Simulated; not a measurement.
# What HF and r²SCAN cost for AlSiH2O

AlSiH2O (SMILES O=[Si+][AlH2]) has 5 atoms, and is taken here with a charge of +1 and with spin multiplicity 1. A run at the r²SCAN-D4/def2-SVP level (60 basis functions) finished in 0.50 s, on 2 threads of an Intel Xeon 6975P-C (Granite Rapids). Every run below took under ten seconds.

Neighbour distances: Al–Si 2.57 Å, Si–O 1.49 Å, Al–H 1.54 Å. Single points, computed with an electronic-structure code. Each one ran with 2 threads of an Intel Xeon 6975P-C (Granite Rapids).
- r²SCAN-D4 (def2-SVP, 60 functions; no search from other starts): 0.50 s; energy −607.69177 hartree, HOMO–LUMO gap 4.15 eV
- HF (STO-3G, 25 functions): 0.08 s; energy −599.41418 hartree

No cost ratio is given, since the runs differ in settings.

The r²SCAN-D4/def2-SVP run was launched with `dft run input.yaml --threads 2 --pin off --max-ram 4350MiB --events-out events.jsonl --progress --plain --runs-dir runs`.

Each time is the wall time of a single run on a host shared with other jobs, which makes it rough. The program was a development build of December 2026, and later builds may differ in speed. Unless noted, its times include a search for a lower state from other starts. The results hold for the settings shown, and need not be converged.
